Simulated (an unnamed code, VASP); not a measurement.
Na2ZrS3: PBEsol and r²SCAN

The system is a crystal of composition Na2ZrS3. A relaxation of cell and atoms at the r²SCAN+rVV10 level (12 atoms, 4×4×4 k mesh) needed 98 s in the unnamed code, on 4 threads of an Arm Neoverse V1.

Starting cell: 12 atoms, space group C2/m, edges of 6.610, 6.610 and 6.906 Å, angles of 99.3°, 99.3° and 120.1°, 20.60 Å³ per atom. Relaxation of cell and atoms, run with the unnamed code. Settings: plane waves to 500 eV with PAW; a 4×4×4 k mesh; no spin polarisation. r²SCAN+rVV10 took 98 s on 4 threads of an Arm Neoverse V1. Result: relaxed volume 20.68 Å³/atom, gap 2.11 eV.

The cell is the same as at the start above. Single point with forces, stress and fields on a grid, computed with VASP 6.6.1. Settings: plane waves to 500 eV with PAW (Na_pv, S, Zr_sv); a 4×4×4 k mesh; no spin polarisation. PBEsol result: gap 1.70 eV, pressure 0.1 GPa, largest force 0.009 eV/Å.

The r²SCAN+rVV10 run was launched with:
    dft run input.yaml --threads 4 --pin off --max-ram 4608MiB --backend cpu --events-out ev --progress --plain --runs-dir out

Times are wall-clock times, each measured once on a host shared with other jobs, which makes it rough. The unnamed code was a development build of December 2026, and later builds may differ in speed. Gaps are read on the k mesh, which can miss the band edges. Results belong to these settings; their convergence is not shown here.
